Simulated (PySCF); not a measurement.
# Timings for BNH4: PBE, CCSDT and more

BNH4 (SMILES [BH2-]N) has 6 atoms, and is taken here with a charge of −1 and with spin multiplicity 4, which need not be its ground state. A run at the CCSDT/STO-3G level (14 basis functions) needed 3.3 s in PySCF, on 1 thread of an Arm Neoverse V1. Every run below took under ten seconds.

Neighbour distances: B–N 1.57 Å, N–H 1.02 to 1.03 Å, B–H 1.25 to 1.27 Å. Single points, run with PySCF 2.14.0. Settings: STO-3G (14 functions); unrestricted. Each one ran with 1 thread of an Arm Neoverse V1.

| Method | Energy (hartree) | Correlation energy (hartree) | Wall time | Notes |
| --- | --- | --- | --- | --- |
| PBE | −80.22023 | – | 4.2 s |  |
| SVWN5 | −79.53272 | – | 2.8 s |  |
| r²SCAN | −80.29874 | – | 6.0 s |  |
| B3LYP | −80.34356 | – | 4.8 s |  |
| M06-2X | −80.30988 | – | 7.2 s |  |
| PBE0 | −80.23574 | – | 4.2 s |  |
| B2PLYP | −80.17101 | – | 5.1 s | 2 frozen orbitals |
| MP2 | −79.84951 | −0.06262 | 0.87 s | 2 frozen orbitals |
| CISD | −79.87730 | −0.09042 | 1.1 s | 2 frozen orbitals |
| CCSD(T) | −79.88353 | −0.09665 | 1.1 s | 2 frozen orbitals |
| CCSDT | −79.88414 | −0.09726 | 3.3 s | 2 frozen orbitals |

With matching settings and hardware, PBE0 took about as long as PBE, B2PLYP about 1.2 times as long and CCSDT about 0.79 times as long. A ratio under one can come from fewer iterations or a quieter host. No ratio to PBE is drawn for MP2, CISD or CCSD(T), because of a very short run. The highest filled level lies above zero in at least one run, where the extra charge is then held only by the finite basis. CCSDT lies 0.61 millihartree below CCSD(T).

The CCSDT run was launched with `OMP_NUM_THREADS=1 python run.py`.

Each time is the wall time of a single run on a host shared with other jobs, which makes it rough. The results hold for the settings shown, and need not be converged.
